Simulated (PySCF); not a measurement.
# C4H2N2SSe at 2 levels of theory: results, times and hardware

C4H2N2SSe (SMILES N#Cc1nc([SeH])cs1) has 10 atoms, and is taken here as neutral and with spin multiplicity 1. A run at the PBE0/def2-SVP level (144 basis functions) needed 6.5 s in PySCF, on 1 thread of an Arm Neoverse V2. Every run below took under ten seconds.

Neighbour distances include: C–Se 1.89 Å, C–S 1.71 to 1.76 Å, C–N 1.15 to 1.34 Å, C–C 1.37 to 1.40 Å. Single point, computed with PySCF 2.14.0 (with in-house routines). Settings: def2-SVP (144 functions); density fitting; continuum solvent, tetrahydrofuran. PBE0 took 6.5 s on 1 thread of an Arm Neoverse V2. Result: energy −3061.50671 hartree, HOMO–LUMO gap 4.37 eV, dipole 4.88 D.

Another geometry was used too. Neighbour distances include: C–Se 1.88 Å, C–S 1.72 to 1.73 Å, C–N 1.15 to 1.36 Å, C–C 1.36 to 1.41 Å. Single point, run with PySCF 2.14.0 (with in-house routines). Settings: def2-SVP (144 functions); density fitting; continuum solvent, acetonitrile. BP86 took 5.5 s on 1 thread of an Arm Neoverse V2. Result: energy −3062.55493 hartree, HOMO–LUMO gap 2.62 eV, dipole 5.26 D.

Times are wall-clock times, each measured once on a host shared with other jobs, which makes it rough. The results hold for the settings shown, and need not be converged.
